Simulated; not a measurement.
# Si2NH4: results and run times by method

Si2NH4 has 7 atoms, and is taken here as neutral and with spin multiplicity 2. A run at the CCSD(T)/def2-TZVPP level (171 basis functions) finished in 71 s, on 2 threads of an Arm Neoverse V1. Every run below took under five minutes.

Neighbour distances: Si–N 1.72 to 1.75 Å, Si–H 1.48 to 1.49 Å, N–H 1.01 Å. Single points, run with an electronic-structure code. Settings: def2-TZVPP (171 functions); unrestricted. Each run used 2 threads of an Arm Neoverse V1.

| Method | Energy (hartree) | Correlation energy (hartree) | Wall time | Notes |
| --- | --- | --- | --- | --- |
| PBE-D4 | −635.79094 | – | 4.2 s |  |
| r²SCAN-D4 | −636.07064 | – | 11 s |  |
| B3LYP-D4 | −636.21370 | – | 5.5 s |  |
| PBE0-D4 | −635.84978 | – | 5.5 s |  |
| ωB97M-V | −636.09024 | – | 34 s |  |
| CCSD(T) | −635.15603 | −0.47437 | 71 s | 11 frozen orbitals |

No ratio to PBE-D4 is drawn for the higher levels, because of different settings or searches for a lower state.

The CCSD(T) run was launched with `dft run in.yaml --threads 2 --pin off --events-out ev --progress --plain --max-ram 4352MiB`.

Each time is the wall time of a single run on a shared host, where other jobs can slow it. The program was a development build of December 2026, and later builds may differ in speed. Unless noted, its times include a search for a lower state from other starts. The results hold for the settings shown, and need not be converged.
